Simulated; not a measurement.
# What PBE0 and CCSD(T) cost for CAlOSe

CAlOSe (SMILES [C]1[O][Al][Se]1) has 4 atoms, and is taken here as neutral and with spin multiplicity 2. A run at the CCSD(T)/def2-SVP level (78 basis functions) took 8.1 s, on 2 threads of an Intel Xeon at 2.7 GHz.

Neighbour distances: Al–Se 2.58 Å, C–Se 1.92 Å, Al–O 2.20 Å, C–O 1.21 Å. Single points, run with an electronic-structure code. Settings: unrestricted. Hardware for each run: 2 threads of an Intel Xeon at 2.7 GHz.
- PBE0 (def2-TZVPD, 177 functions; also forces): 14 s; energy −2756.81950 hartree, dipole 1.67 D
- MP2 (def2-TZVPP, 152 functions; 16 frozen orbitals): 14 s; energy −2755.20809 hartree, correlation energy −0.68049 hartree
- CCSD(T) (def2-SVP, 78 functions; 16 frozen orbitals): 8.1 s; energy −2754.60956 hartree, correlation energy −0.60422 hartree

No ratio to PBE0/def2-TZVPD is drawn for MP2/def2-TZVPP or CCSD(T)/def2-SVP, since the runs differ in settings.

The CCSD(T)/def2-SVP run was launched with `dft run input.yaml --threads 2 --pin off --max-ram 4350MiB --events-out events.jsonl --progress --plain --runs-dir runs`.

Times are wall-clock times, each measured once on a host shared with other jobs, which makes it rough. The program was a development build of December 2026, and later builds may differ in speed. Unless noted, its times include a search for a lower state from other starts. The results hold for the settings shown, and need not be converged.
